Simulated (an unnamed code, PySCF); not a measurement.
HfCl3: results and run times by method

HfCl3 has 4 atoms, and is taken here as neutral and with spin multiplicity 2. A run at the CCSDT(Q)/def2-SVP level (86 basis functions) finished in 4.8 min in the unnamed code, on one NVIDIA H100 GPU and 2 threads of an AMD EPYC 7R13 (Zen 3).

Neighbour distances: Hf–Cl 2.34 to 2.54 Å. Single points, run with the unnamed code. Settings: def2-SVP (86 functions); core potential.

Method         Energy (hartree)  Correlation energy (hartree)  Dipole (D)  Wall time  Hardware                                            Notes
PBE            −1427.73989       –                             –           35 s       1 thread, AMD EPYC 7R13 (Zen 3)                     unrestricted
r²SCAN         −1428.22470       –                             3.48        1.7 min    1 thread, AMD EPYC 7R13 (Zen 3)                     unrestricted; also forces
HF             −1425.65893       –                             –           12 s       1 thread, AMD EPYC 7R13 (Zen 3)                     unrestricted
B3LYP          −1428.33951       –                             –           8.0 s      1 thread, AMD EPYC 7R13 (Zen 3)                     unrestricted
BHLYP          −1428.17877       –                             –           10 s       1 thread, AMD EPYC 7R13 (Zen 3)                     unrestricted
ωB97M-V        −1428.14099       –                             3.90        42 s       1 thread, AMD EPYC 7R13 (Zen 3)                     unrestricted; also forces
B2PLYP         −1427.66659       –                             –           21 s       1 thread, AMD EPYC 7R13 (Zen 3)                     19 frozen orbitals; unrestricted
RPA@PBE        −1426.38496       −0.78492                      –           34 s       1 thread, AMD EPYC 7R13 (Zen 3)                     19 frozen orbitals; unrestricted
MRCISD+Q(9,9)  −1426.16117       –                             –           47 s       1 × NVIDIA H100 + 2 threads, AMD EPYC 7R13 (Zen 3)  frozen core; restricted open-shell
CCSD(T)        −1426.17524       −0.51815                      –           2.1 min    1 thread, AMD EPYC 7R13 (Zen 3)                     19 frozen orbitals; restricted open-shell; also forces
CCSDT(Q)       −1426.17921       −0.52028                      –           4.8 min    1 × NVIDIA H100 + 2 threads, AMD EPYC 7R13 (Zen 3)  19 frozen orbitals; unrestricted

No ratio to PBE is drawn for the higher levels, because of different hardware or settings or searches for a lower state.

Another geometry was used too. Neighbour distances: Hf–Cl 2.32 Å. Single points, computed with PySCF 2.14.0. Settings: unrestricted; density fitting; core potential. Hardware for each run: 2 threads of an Intel Xeon Platinum 8488C (Sapphire Rapids).

Method     Basis                       Energy (hartree)  Correlation energy (hartree)  Notes
PBE-D4     def2-TZVPP (182 functions)  −1428.33643       –
r²SCAN-D4  def2-TZVPP (182 functions)  −1428.81523       –
PBE0-D4    def2-TZVPP (182 functions)  −1428.41491       –
B2PLYP     def2-TZVPP (182 functions)  −1428.38509       –                             15 frozen orbitals
MP2        def2-TZVPP (182 functions)  −1427.11153       −0.84784                      15 frozen orbitals
CCSD(T)    def2-SVP (86 functions)     −1426.41164       −0.63284                      15 frozen orbitals

The CCSDT(Q)/def2-SVP run was launched with:
    dft run in.yaml --threads 2 --pin off --events-out ev --progress --plain --max-ram 16896MiB --backend cuda --devices 0, --max-vram 18GiB

Each time is the wall time of a single run on a shared host, where other jobs can slow it. Other jobs may have used the GPU too. The times of the unnamed code are those of a development build of December 2026. Unless noted, its times include a search for a lower state from other starts. The results hold for the settings shown, and need not be converged.
